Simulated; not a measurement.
# Cs2HgF4: results and run times by method

The system is a crystal of composition Cs2HgF4. A relaxation of cell and atoms at the r²SCAN+rVV10 level (7 atoms, 6×6×4 k mesh) took 2.8 min, on 4 threads of an Arm Neoverse V2. Every run below took under five minutes.

Starting cell: 7 atoms, space group C2/m, edges of 6.272, 6.272 and 7.468 Å, angles of 110.9°, 110.9° and 36°, 22.88 Å³ per atom. Relaxation of cell and atoms, run with an electronic-structure code. Further output: fields on a grid. Settings: plane waves to 500 eV with PAW; a 6×6×4 k mesh; no spin polarisation. r²SCAN+rVV10 took 2.8 min on 4 threads of an Arm Neoverse V2. Result: relaxed volume 21.79 Å³/atom, gap 3.12 eV.

Starting cell: 7 atoms, space group P1, edges of 6.572, 6.530 and 7.068 Å, angles of 115.7°, 115.7° and 34°, 21.60 Å³ per atom. Relaxation of cell and atoms, computed with an electronic-structure code. Further output: fields on a grid. Settings: plane waves to 420 eV with PAW; a 6×6×4 k mesh; no spin polarisation. PBEsol took 2.0 min on 4 threads of an Arm Neoverse V1. Result: relaxed volume 21.35 Å³/atom, gap 2.69 eV.

The r²SCAN+rVV10 run was launched with `dft run input.yaml --threads 4 --pin off --max-ram 4608MiB --backend cpu --events-out ev --progress --plain --runs-dir out`.

Times are wall-clock times, each measured once on a host shared with other jobs, which makes it rough. The times of the program are those of a development build of December 2026. Gaps are read on the k mesh, which can miss the band edges. The results hold for the settings shown, and need not be converged.
